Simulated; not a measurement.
# CHPSi: results and run times by method

CHPSi has 4 atoms, and is taken here as neutral and with spin multiplicity 3, which need not be its ground state. A run at the CCSD(T)/def2-TZVPP level (129 basis functions) needed 94 s, on 1 thread of an AMD EPYC (Zen 3). Every run below took under five minutes.

Neighbour distances: C–P 1.71 Å, Si–C 1.82 Å, C–H 1.08 Å. Single points, run with an electronic-structure code. Settings: unrestricted. Hardware for each run: 1 thread of an AMD EPYC (Zen 3).

| Method | Basis | Energy (hartree) | Wall time | Notes |
| --- | --- | --- | --- | --- |
| r²SCAN-D4 | def2-SVP (55 functions) | −669.12514 | 5.7 s | no search from other starts |
| HF | STO-3G (24 functions) | −660.37971 | 3.3 s |  |

No ratio is drawn from the two times, since the runs differ in settings. ⟨S²⟩ of the unrestricted determinant reaches 2.53, against 2.00 for a pure spin state. A busy host probably lengthened the run of HF/STO-3G.

Another geometry was used too. Neighbour distances: C–P 1.72 Å, Si–C 1.79 Å, C–H 1.10 Å. Single point, run with an electronic-structure code. Settings: def2-TZVPP (129 functions); unrestricted. CCSD(T) (11 frozen orbitals) took 94 s on 1 thread of an AMD EPYC (Zen 3). Result: energy −668.46264 hartree, correlation energy −0.40554 hartree.

⟨S²⟩ of the unrestricted determinant reaches 2.39, against 2.00 for a pure spin state. The T1 diagnostic reaches 0.053, so coupled cluster is less dependable here than usual.

The CCSD(T)/def2-TZVPP run was launched with `dft run input.yaml --threads 1 --pin off --max-ram 2610MiB --events-out events.jsonl --progress --plain --runs-dir runs`.

Each time is the wall time of a single run on a host shared with other jobs, which makes it rough. The program was a development build of December 2026, and later builds may differ in speed. Unless noted, its times include a search for a lower state from other starts. Results belong to these settings; their convergence is not shown here.
